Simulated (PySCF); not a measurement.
# C10H12: results and run times by method

C10H12 (SMILES CC1=CC2C=CC1C=C2C) has 22 atoms, and is taken here as neutral and with spin multiplicity 1. An NMR calculation at the PBE0/pcSseg-1 level (230 basis functions) finished in 80 s in PySCF, on 1 thread of an Arm Neoverse N1. Every run below took under five minutes.

Neighbour distances: C–C 1.33 to 1.54 Å, C–H 1.09 to 1.10 Å. NMR calculations, computed with PySCF 2.14.0 (with in-house routines). Settings: pcSseg-1 (230 functions); density fitting. Hardware for each run: 1 thread of an Arm Neoverse N1.

| Method | Mean C shielding (ppm) | Mean H shielding (ppm) | HOMO–LUMO gap (eV) | Wall time | Notes |
| --- | --- | --- | --- | --- | --- |
| PBE0 | 78.1 | 27.43 | 5.84 | 80 s | also field gradients |
| ωB97X-D | 77.7 | 27.58 | 9.47 | 1.7 min |  |

No ratio is drawn from the two times, since the runs differ in settings.

Times are wall-clock times, each measured once on a host shared with other jobs, which makes it rough. The results hold for the settings shown, and need not be converged.
